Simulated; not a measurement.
# How long does CCSD(T) take for WHSOF3?

WHSOF3 (SMILES [OH][W]([F])([F])([F])=[S]) has 7 atoms, and is taken here as neutral and with spin multiplicity 1. A run at the CCSD(T)/def2-TZVPP level (236 basis functions) took 10 min, on 4 threads of an AMD EPYC.

Neighbour distances: W–S 2.10 Å, W–F 1.85 to 1.87 Å, W–O 1.87 Å, O–H 0.96 Å. Single points, computed with an electronic-structure code. Settings: core potential. Hardware for each run: 4 threads of an AMD EPYC.

| Method | Basis | Energy (hartree) | Correlation energy (hartree) | HOMO–LUMO gap (eV) | Dipole (D) | Wall time | Notes |
| --- | --- | --- | --- | --- | --- | --- | --- |
| LDA | def2-TZVPP (236 functions) | −837.21571 | – | 3.19 | – | 3.3 s |  |
| revPBE-D4 | def2-TZVPP (236 functions) | −840.98908 | – | 3.27 | – | 4.3 s |  |
| B97M-V | def2-TZVPP (236 functions) | −840.86424 | – | 3.69 | – | 13 s |  |
| r²SCAN-D4 | def2-TZVPP (236 functions) | −840.96201 | – | 3.63 | 2.14 | 9.5 s | also forces |
| HSE06-D4 | def2-TZVPP (236 functions) | −840.55148 | – | 4.57 | – | 8.5 s |  |
| PBE0-D4 | def2-TZVPP (236 functions) | −840.57448 | – | 5.36 | – | 7.0 s |  |
| r²SCAN0-D4 | def2-TZVPP (236 functions) | −840.81800 | – | 5.63 | – | 12 s |  |
| PBE-QIDH | def2-TZVPP (236 functions) | −840.33649 | – | – | – | 13 s | 9 frozen orbitals |
| MP2 | def2-QZVPP (409 functions) | −839.94374 | −1.84183 | – | – | 39 s | 9 frozen orbitals |
| RPA@PBE | def2-TZVPP (236 functions) | −840.39143 | −2.43773 | – | – | 22 s | 9 frozen orbitals |
| CCSD(T) | def2-TZVPP (236 functions) | −839.78206 | −1.70987 | – | – | 10 min | 9 frozen orbitals |

With matching settings and hardware, PBE-QIDH/def2-TZVPP took about 3.8 times as long as LDA/def2-TZVPP, RPA@PBE/def2-TZVPP about 6.6 times and CCSD(T)/def2-TZVPP about 180 times. No ratio to LDA/def2-TZVPP is drawn for r²SCAN-D4/def2-TZVPP or MP2/def2-QZVPP, since the runs differ in settings.

The CCSD(T)/def2-TZVPP run was launched with `dft run in.yaml --threads 4 --pin off --events-out ev --progress --plain --max-ram 10444MiB`.

Each time is the wall time of a single run on a host shared with other jobs, which makes it rough. The times of the program are those of a development build of December 2026. Unless noted, its times include a search for a lower state from other starts. Results belong to these settings; their convergence is not shown here.
